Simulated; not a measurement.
# Timings for C5H5ClO: r²SCAN, CCSD(T) and more

C5H5ClO (SMILES Cc1ccoc1Cl) has 12 atoms, and is taken here as neutral and with spin multiplicity 1. A run at the CCSD(T)/def2-SVP level (127 basis functions) finished in 50 s, on 2 threads of an Intel Xeon at 2.5 GHz (Skylake/Cascade Lake). Every run below took under a minute.

Neighbour distances: C–Cl 1.70 Å, C–O 1.34 to 1.35 Å, C–C 1.36 to 1.49 Å, C–H 1.09 to 1.10 Å. Single points, computed with an electronic-structure code. Each run used 2 threads of an Intel Xeon at 2.5 GHz (Skylake/Cascade Lake).

| Method | Basis | Energy (hartree) | Correlation energy (hartree) | Wall time | Notes |
| --- | --- | --- | --- | --- | --- |
| MP2 | def2-TZVPP (298 functions) | −727.91552 | −1.22542 | 33 s | 11 frozen orbitals |
| CCSD(T) | def2-SVP (127 functions) | −727.29169 | −1.06256 | 50 s | 11 frozen orbitals |

No cost ratio is given, since the runs differ in settings.

Another geometry was used too. Neighbour distances: C–Cl 1.70 Å, C–O 1.35 Å, C–C 1.36 to 1.49 Å, C–H 1.07 to 1.09 Å. Single point, run with an electronic-structure code. Settings: def2-SVP (127 functions); no search from other starts. r²SCAN-D4 took 5.4 s on 2 threads of an Intel Xeon at 2.5 GHz (Skylake/Cascade Lake). Result: energy −728.41686 hartree, HOMO–LUMO gap 4.88 eV.

The CCSD(T)/def2-SVP run was launched with `dft run input.yaml --threads 2 --pin off --max-ram 5220MiB --events-out events.jsonl --progress --plain --runs-dir runs`.

Each time is the wall time of a single run on a shared host, where other jobs can slow it. The times of the program are those of a development build of December 2026. Unless noted, its times include a search for a lower state from other starts. Results belong to these settings; their convergence is not shown here.
